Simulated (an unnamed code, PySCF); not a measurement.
# How long does CCSD(T) take for C3H11BNP?

C3H11BNP (SMILES CC(C)NBP) has 17 atoms, and is taken here as neutral and with spin multiplicity 1. A run at the CCSD(T)/def2-SVP level (143 basis functions) took 24 s in the unnamed code, on 4 threads of an Arm Neoverse V1.

Neighbour distances include: B–P 1.93 Å, C–N 1.47 Å, C–C 1.53 Å, B–N 1.40 Å. Single points, computed with the unnamed code. Each run used 4 threads of an Arm Neoverse V1.

| Method | Basis | Energy (hartree) | Correlation energy (hartree) | Wall time | Notes |
| --- | --- | --- | --- | --- | --- |
| MP2 | def2-TZVPP (351 functions) | −541.00453 | −1.00099 | 8.4 s | 10 frozen orbitals |
| CCSD(T) | def2-SVP (143 functions) | −540.59445 | −0.92432 | 24 s | 10 frozen orbitals |

No cost ratio is given, since the runs differ in settings.

Another geometry was used too. Neighbour distances include: B–P 1.91 Å, C–N 1.45 Å, C–C 1.53 Å, B–N 1.38 Å. NMR calculation with field gradients, computed with PySCF 2.14.0 (with in-house routines). Settings: pcSseg-1 (164 functions); density fitting; PBE0. Result: mean C shielding 149.0 ppm, mean H shielding 29.60 ppm, HOMO–LUMO gap 7.03 eV.

Another geometry was used too. Neighbour distances include: B–P 1.91 Å, C–N 1.46 Å, C–C 1.52 to 1.53 Å, B–N 1.38 Å. Single point, run with the unnamed code. Settings: def2-SVP (143 functions); no search from other starts. r²SCAN-D4 took 1.9 s on 4 threads of an Arm Neoverse V1. Result: energy −541.52616 hartree.

The CCSD(T)/def2-SVP run was launched with `dft run input.yaml --threads 4 --pin off --max-ram 7830MiB --events-out events.jsonl --progress --plain --runs-dir runs`.

Times are wall-clock times, each measured once on a shared host, where other jobs can slow it. The times of the unnamed code are those of a development build of December 2026. Unless noted, its times include a search for a lower state from other starts. Results belong to these settings; their convergence is not shown here.
